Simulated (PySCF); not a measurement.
# Timings for B2PH3Cl2: TPSSh and PBE0

B2PH3Cl2 (SMILES PBB(Cl)Cl) has 8 atoms, and is taken here as neutral and with spin multiplicity 1. A run at the PBE0/aug-pc-1 level (154 basis functions) finished in 41 s in PySCF, on 1 thread of an Arm Neoverse V1. Every run below took under a minute.

Neighbour distances include: B–Cl 1.73 Å, B–P 1.93 Å, B–B 1.69 Å, P–H 1.39 Å. Single points, computed with PySCF 2.14.0. Settings: aug-pc-1 (154 functions).
- PBE0: 41 s on 1 thread of an Arm Neoverse V1; energy −1312.77760 hartree, HOMO–LUMO gap 3.66 eV, dipole 0.29 D
- TPSSh: 45 s on 1 thread of an Intel Xeon Platinum 8488C (Sapphire Rapids); energy −1313.33693 hartree, HOMO–LUMO gap 2.67 eV, dipole 0.34 D

No cost ratio is given, since the runs differ in hardware.

The PBE0 run was launched with `OMP_NUM_THREADS=1 python calc.py`.

Each time is the wall time of a single run on a shared host, where other jobs can slow it. The results hold for the settings shown, and need not be converged.
